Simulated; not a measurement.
# The cost of calculations on Mg8Ga11Al5O32

The system is a periodic cell of composition Mg8Ga11Al5O32. A run at the HSE06 level (56 atoms, 1×1×1 k mesh) needed 91 s, on 7 threads of an Arm Neoverse V2. Every run below took under five minutes.

Cell: 56 atoms, space group P1, edges of 8.282 Å, angles of 90°, 10.15 Å³ per atom. Single point with forces, populations and analysis of states, run with an electronic-structure code. Settings: plane waves to 420 eV with PAW; a 1×1×1 k mesh; no spin polarisation. HSE06 took 91 s on 7 threads of an Arm Neoverse V2. Result: gap 5.51 eV, largest force 0.178 eV/Å.

Starting cell: 56 atoms, space group P1, edges of 8.281 Å, angles of 90°, 10.14 Å³ per atom. Relaxation of the atoms and part of the cell, computed with an electronic-structure code. Further output: populations. Settings: plane waves to 420 eV with PAW; a 1×1×1 shifted k mesh; no spin polarisation; symmetry off. PBEsol took 28 s on 7 threads of an Arm Neoverse V2. Result: relaxed volume 10.15 Å³/atom, gap 4.74 eV.

The HSE06 run was launched with `dft run in.yaml --threads 7 --pin off --max-ram 13300MiB --runs-dir r --events-out ev --progress --plain`.

Each time is the wall time of a single run on a host shared with other jobs, which makes it rough. The program was a development build of December 2026, and later builds may differ in speed. Gaps are read on the k mesh, which can miss the band edges. The 1×1×1 mesh is coarse, and a denser one would cost more. The results hold for the settings shown, and need not be converged.
